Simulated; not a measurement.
# The cost of calculations on K2CoBr6

The system is a crystal of composition K2CoBr6. A run at the r²SCAN level (9 atoms, 3×3×3 k mesh) finished in 33 s, on 1 thread of an Arm Neoverse N1.

Cell: 9 atoms, space group Fm-3m, edges of 7.374 Å, angles of 60°, 31.50 Å³ per atom. Single point with forces, stress, bands on a path, DOS, Bader charges, populations and fields on a grid, computed with an electronic-structure code. Settings: plane waves to 420 eV with PAW; a 4×4×4 k mesh; spin-polarised; symmetry off; started from an earlier run. PBE took 3.2 min on 2 threads of an Arm Neoverse V1. Result: no gap, pressure −0.4 GPa, largest force 0.035 eV/Å, net moment 0.79 μB.

Another cell: 9 atoms, space group Fm-3m, edges of 7.294 Å, angles of 60°, 30.49 Å³ per atom. Single point with forces and stress, run with an electronic-structure code. Settings: plane waves to 500 eV with PAW; a 3×3×3 k mesh; no spin polarisation. r²SCAN took 33 s on 1 thread of an Arm Neoverse N1. Result: no gap, pressure −2.8 GPa, largest force 0.908 eV/Å.

The forces show that the atoms are well away from equilibrium.

The r²SCAN run was launched with `dft run input.yaml --threads 1 --pin off --max-ram 2560MiB --backend cpu --events-out ev --progress --plain --runs-dir out`.

Each time is the wall time of a single run on a shared host, where other jobs can slow it. The program was a development build of December 2026, and later builds may differ in speed. The results hold for the settings shown, and need not be converged.
